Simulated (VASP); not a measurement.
AcPd at 3 levels of theory: results, times and hardware

The system is a crystal of composition AcPd. A run at the r²SCAN level (2 atoms, 10×10×10 k mesh) took 4.2 min in VASP, with 1 MPI rank on an AMD EPYC (Zen 5).

Cell: 2 atoms, space group Pm-3m, edges of 3.816 Å, angles of 90°, 27.78 Å³ per atom. Single points, computed with VASP 6.6.1. Settings: a 10×10×10 k mesh; no spin polarisation.

Method  Basis                 Gap (eV)  Pressure (GPa)  Wall time  Hardware
LDA     PAW (Ac, Pd), 500 eV  none      −5.5            23 s       1 MPI rank, Intel Xeon
PBE     PAW (Ac, Pd), 500 eV  none      −0.1            27 s       1 MPI rank, Intel Xeon
r²SCAN  PAW (Ac, Pd), 800 eV  none      −0.8            4.2 min    1 MPI rank, AMD EPYC (Zen 5)

No ratio to PBE is drawn for r²SCAN, since the runs differ in hardware and settings. The time of r²SCAN includes a first step with PBE, which took 48 s.

Each step of the r²SCAN run was launched with:
    mpirun -np 1 vasp_std > vasp.out

Times are wall-clock times, each measured once on a host shared with other jobs, which makes it rough. Results belong to these settings; their convergence is not shown here.
